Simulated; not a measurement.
# How long does CCSD(T) take for Si3NH7?

Si3NH7 has 11 atoms, and is taken here as neutral and with spin multiplicity 1. A run at the CCSD(T)/def2-TZVPP level (255 basis functions) took 1.9 min, on 4 threads of an Arm Neoverse V1.

Neighbour distances: Si–Si 2.50 Å, Si–N 1.69 to 1.82 Å, Si–H 1.48 to 1.59 Å. Single points, computed with an electronic-structure code. Each run used 4 threads of an Arm Neoverse V1.

| Method | Basis | Energy (hartree) | Correlation energy (hartree) | HOMO–LUMO gap (eV) | Dipole (D) | Wall time | Notes |
| --- | --- | --- | --- | --- | --- | --- | --- |
| PBE-D4 | def2-TZVPP (255 functions) | −926.96298 | – | 2.85 | 1.58 | 3.4 s | also forces |
| r²SCAN-D4 | def2-TZVPP (255 functions) | −927.37017 | – | 3.20 | 1.72 | 6.5 s | also forces |
| B3LYP-D4 | def2-TZVPP (255 functions) | −927.57011 | – | 4.38 | 1.64 | 6.5 s | also forces |
| PBE0-D4 | def2-TZVPP (255 functions) | −927.05461 | – | 4.71 | – | 4.1 s |  |
| ωB97X-V | def2-TZVPP (255 functions) | −927.32657 | – | 8.97 | – | 10 s |  |
| B2PLYP | def2-TZVPP (255 functions) | −927.07222 | – | – | – | 6.5 s | 16 frozen orbitals |
| MP2 | def2-QZVPP (477 functions) | −926.02072 | −0.61634 | – | – | 29 s | 16 frozen orbitals |
| CCSD(T) | def2-TZVPP (255 functions) | −926.03275 | −0.65888 | – | – | 1.9 min | 16 frozen orbitals |

With matching settings and hardware, r²SCAN-D4/def2-TZVPP took about 1.9 times as long as PBE-D4/def2-TZVPP, and B3LYP-D4/def2-TZVPP about 1.9 times. No ratio to PBE-D4/def2-TZVPP is drawn for the other higher levels, since the runs differ in settings.

The CCSD(T)/def2-TZVPP run was launched with `dft run in.yaml --threads 4 --pin off --events-out ev --progress --plain --max-ram 10444MiB`.

Each time is the wall time of a single run on a shared host, where other jobs can slow it. The times of the program are those of a development build of December 2026. Unless noted, its times include a search for a lower state from other starts. Results belong to these settings; their convergence is not shown here.
